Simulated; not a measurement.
What HF and r²SCAN cost for AlSiH2ClF

AlSiH2ClF (SMILES [F][AlH][SiH+]Cl) has 6 atoms, and is taken here with a charge of +1 and with spin multiplicity 1. A run at the r²SCAN-D4/def2-SVP level (78 basis functions) took 2.9 s, on 1 thread of an Arm Neoverse V2. Every run below took under ten seconds.

Neighbour distances include: Si–Cl 1.96 Å, Al–Si 2.54 Å, Al–F 1.63 Å, Si–H 1.48 Å. Single points, computed with an electronic-structure code. Each run used 1 thread of an Arm Neoverse V2.

Method     Basis                    Energy (hartree)  HOMO–LUMO gap (eV)  Wall time  Notes
r²SCAN-D4  def2-SVP (78 functions)  −1092.43401       2.84                2.9 s      no search from other starts
HF         STO-3G (34 functions)    −1078.29145       –                   0.32 s

No cost ratio is given, since the runs differ in settings.

The r²SCAN-D4/def2-SVP run was launched with:
    dft run input.yaml --threads 1 --pin off --max-ram 2610MiB --events-out events.jsonl --progress --plain --runs-dir runs

Each time is the wall time of a single run on a shared host, where other jobs can slow it. The program was a development build of December 2026, and later builds may differ in speed. Unless noted, its times include a search for a lower state from other starts. The results hold for the settings shown, and need not be converged.
